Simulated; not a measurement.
# InSn3: results and run times by method

InSn3 has 4 atoms, and is taken here with a charge of −1 and with spin multiplicity 3, which need not be its ground state. A run at the PBE0-D4/def2-TZVPD level (224 basis functions) took 26 s, on 4 threads of an Arm Neoverse V2. Every run below took under a minute.

Neighbour distances: Sn–Sn 2.80 to 3.22 Å, In–Sn 2.99 Å. Single points, run with an electronic-structure code. Settings: def2-TZVPD (224 functions); unrestricted; no search from other starts; core potential. Each run used 4 threads of an Arm Neoverse V2.
- PBE-D4 (started from an earlier run): 8.0 s; energy −833.22451 hartree
- r²SCAN-D4 (started from an earlier run): 32 s; energy −833.52134 hartree
- PBE0-D4: 26 s; energy −833.23017 hartree

No ratio to PBE-D4 is drawn for r²SCAN-D4 or PBE0-D4, because of different settings or a start from an earlier run. The highest filled level lies above zero in at least one run, where the extra charge is then held only by the finite basis.

The PBE0-D4 run was launched with `dft run in.yaml --threads 4 --pin off --events-out ev --progress --plain --max-ram 4787MiB`.

Times are wall-clock times, each measured once on a shared host, where other jobs can slow it. The times of the program are those of a development build of December 2026. The results hold for the settings shown, and need not be converged.
